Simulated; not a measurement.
What HF and r²SCAN cost for GeNO2

GeNO2 (SMILES [N-]1[O][Ge][O]1) has 4 atoms, and is taken here with a charge of −1 and with spin multiplicity 1. A run at the r²SCAN-D4/def2-SVPD level (104 basis functions) took 1.5 s, on 1 thread of an Intel Xeon 6975P-C (Granite Rapids).

Neighbour distances: Ge–O 1.84 Å, N–O 1.41 Å. Single points, run with an electronic-structure code. Each run used 1 thread of an Intel Xeon 6975P-C (Granite Rapids).

Method     Basis                      Energy (hartree)  HOMO–LUMO gap (eV)  Wall time  Notes
r²SCAN-D4  def2-SVPD (104 functions)  −2281.64290       1.88                1.5 s      no search from other starts
HF         STO-3G (33 functions)      −2252.95013       –                   0.18 s

No cost ratio is given, since the runs differ in settings. The highest filled level lies above zero in at least one run, where the extra charge is then held only by the finite basis.

The r²SCAN-D4/def2-SVPD run was launched with:
    dft run input.yaml --threads 1 --pin off --max-ram 2610MiB --events-out events.jsonl --progress --plain --runs-dir runs

Each time is the wall time of a single run on a host shared with other jobs, which makes it rough. The program was a development build of December 2026, and later builds may differ in speed. Unless noted, its times include a search for a lower state from other starts. Results belong to these settings; their convergence is not shown here.
